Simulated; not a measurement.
# Timings for CH3NSiZn: HF and r²SCAN

CH3NSiZn has 7 atoms, and is taken here as neutral and with spin multiplicity 1. A run at the r²SCAN-D4/def2-SVP level (92 basis functions) finished in 1.9 s, on 2 threads of an Arm Neoverse V1.

Neighbour distances: Zn–Si 2.54 Å, Si–N 1.57 Å, Si–C 1.91 Å, C–H 1.09 to 1.10 Å. Single points, run with an electronic-structure code. Each one ran with 2 threads of an Arm Neoverse V1.

| Method | Basis | Energy (hartree) | Wall time | Notes |
| --- | --- | --- | --- | --- |
| r²SCAN-D4 | def2-SVP (92 functions) | −2162.91785 | 1.9 s | no search from other starts |
| HF | STO-3G (40 functions) | −2135.53395 | 1.3 s |  |

No cost ratio is given, since the runs differ in settings.

The r²SCAN-D4/def2-SVP run was launched with `dft run input.yaml --threads 2 --pin off --max-ram 4350MiB --events-out events.jsonl --progress --plain --runs-dir runs`.

Each time is the wall time of a single run on a shared host, where other jobs can slow it. The program was a development build of December 2026, and later builds may differ in speed. Unless noted, its times include a search for a lower state from other starts. Results belong to these settings; their convergence is not shown here.
